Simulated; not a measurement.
# C5H6GeN2: results and run times by method

C5H6GeN2 (SMILES C#Cc1c[nH]n[c]1[GeH3]) has 14 atoms, and is taken here as neutral and with spin multiplicity 1. A run at the r²SCAN-D4/def2-SVP level (160 basis functions) took 4.5 s, on 2 threads of an Arm Neoverse V2. Every run below took under ten seconds.

Neighbour distances include: Ge–C 1.93 Å, N–N 1.33 Å, C–N 1.32 to 1.35 Å, C–C 1.20 to 1.42 Å. Single points, computed with an electronic-structure code. Each one ran with 2 threads of an Arm Neoverse V2.

| Method | Basis | Energy (hartree) | HOMO–LUMO gap (eV) | Wall time | Notes |
| --- | --- | --- | --- | --- | --- |
| r²SCAN-D4 | def2-SVP (160 functions) | −2379.88753 | 5.00 | 4.5 s | no search from other starts |
| HF | STO-3G (59 functions) | −2349.65704 | – | 0.48 s |  |

No cost ratio is given, since the runs differ in settings.

The r²SCAN-D4/def2-SVP run was launched with `dft run input.yaml --threads 2 --pin off --max-ram 5220MiB --events-out events.jsonl --progress --plain --runs-dir runs`.

Times are wall-clock times, each measured once on a host shared with other jobs, which makes it rough. The program was a development build of December 2026, and later builds may differ in speed. Unless noted, its times include a search for a lower state from other starts. Results belong to these settings; their convergence is not shown here.
